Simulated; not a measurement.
# C2H7GeNO: results and run times by method

C2H7GeNO has 12 atoms, and is taken here as neutral and with spin multiplicity 1. A run at the CCSD(T)/def2-TZVPP level (270 basis functions) needed 2.9 min, on 4 threads of an Intel Xeon at 2.6 GHz. Every run below took under five minutes.

Neighbour distances include: Ge–O 2.16 Å, Ge–C 2.00 Å, C–O 1.23 Å, C–N 1.33 Å. Single points, computed with an electronic-structure code. Each run used 4 threads of an Intel Xeon at 2.6 GHz.

| Method | Basis | Energy (hartree) | Correlation energy (hartree) | HOMO–LUMO gap (eV) | Dipole (D) | Wall time | Notes |
| --- | --- | --- | --- | --- | --- | --- | --- |
| PBE-D4 | def2-TZVPP (270 functions) | −2286.91920 | – | 2.18 | 7.05 | 2.3 s | also forces |
| r²SCAN-D4 | def2-TZVPP (270 functions) | −2287.35389 | – | 2.61 | 7.19 | 3.6 s | also forces |
| PBE0-D4 | def2-TZVPP (270 functions) | −2286.98003 | – | 4.30 | – | 2.6 s |  |
| ωB97M-V | def2-TZVPP (270 functions) | −2287.27456 | – | 8.69 | 7.14 | 9.0 s | also forces |
| ωB97X-V | def2-TZVPP (270 functions) | −2287.21826 | – | 8.90 | – | 6.5 s |  |
| B2PLYP | def2-TZVPP (270 functions) | −2286.94353 | – | – | – | 5.5 s | 13 frozen orbitals |
| MP2 | def2-QZVPP (527 functions) | −2285.96432 | −1.34871 | – | – | 22 s | 13 frozen orbitals |
| CCSD(T) | def2-TZVPP (270 functions) | −2285.66754 | −1.10386 | – | – | 2.9 min | 13 frozen orbitals |

On like hardware and at like settings, r²SCAN-D4/def2-TZVPP took about 1.6 times as long as PBE-D4/def2-TZVPP, and ωB97M-V/def2-TZVPP about 4.0 times. No ratio to PBE-D4/def2-TZVPP is drawn for the other higher levels, since the runs differ in settings.

The CCSD(T)/def2-TZVPP run was launched with `dft run in.yaml --threads 4 --pin off --events-out ev --progress --plain --max-ram 10444MiB`.

Each time is the wall time of a single run on a shared host, where other jobs can slow it. The program was a development build of December 2026, and later builds may differ in speed. Unless noted, its times include a search for a lower state from other starts. The results hold for the settings shown, and need not be converged.
